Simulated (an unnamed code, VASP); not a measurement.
Zr3S2: results and run times by method

The system is a crystal of composition Zr3S2. A run at the HSE06 level (5 atoms, 4×4×4 k mesh) finished in 87 s in the unnamed code, on one NVIDIA H100 GPU and 2 threads of an AMD EPYC 7R13 (Zen 3).

Cell: 5 atoms, space group R32, edges of 4.837 Å, angles of 73.7°, 20.36 Å³ per atom. Single points with forces and stress, run with the unnamed code. Settings: no spin polarisation.

Method  Basis        k mesh  Gap (eV)  Pressure (GPa)  Largest force (eV/Å)  Wall time  Hardware                                                Notes
PBE     PAW, 420 eV  6×6×6   none      −0.9            0.056                 7.7 s      1 thread, Intel Xeon Platinum 8488C (Sapphire Rapids)
r²SCAN  PAW, 500 eV  6×6×6   none      −0.8            0.076                 36 s       1 thread, Intel Xeon at 2.5 GHz (Skylake/Cascade Lake)
HSE06   PAW, 420 eV  4×4×4   none      −2.8            0.205                 87 s       1 × NVIDIA H100 + 2 threads, AMD EPYC 7R13 (Zen 3)      also bands on a path and fields on a grid
PBE0    PAW, 420 eV  4×4×4   0.55      −2.7            0.160                 44 s       1 × NVIDIA H100 + 2 threads, AMD EPYC 7R13 (Zen 3)

No ratio to PBE is drawn for r²SCAN, HSE06 or PBE0, since the runs differ in hardware and settings.

The starting cell is the same as above. Relaxations of cell and atoms, run with VASP 6.6.1. Settings: plane waves to 600 eV with PAW (S, Zr_sv); a 6×6×6 k mesh; no spin polarisation.

Method  Relaxed volume (Å³/atom)  Gap (eV)
PBE     20.21                     none
r²SCAN  20.23                     none

r²SCAN includes a first step with PBE.

Each step of the r²SCAN (VASP) run was launched with:
    mpirun -np 1 vasp_std > vasp.out

Times are wall-clock times, each measured once on a host shared with other jobs, which makes it rough. Other jobs may have used the GPU too. The unnamed code was a development build of December 2026, and later builds may differ in speed. Gaps are read on the k mesh, which can miss the band edges. The results hold for the settings shown, and need not be converged.
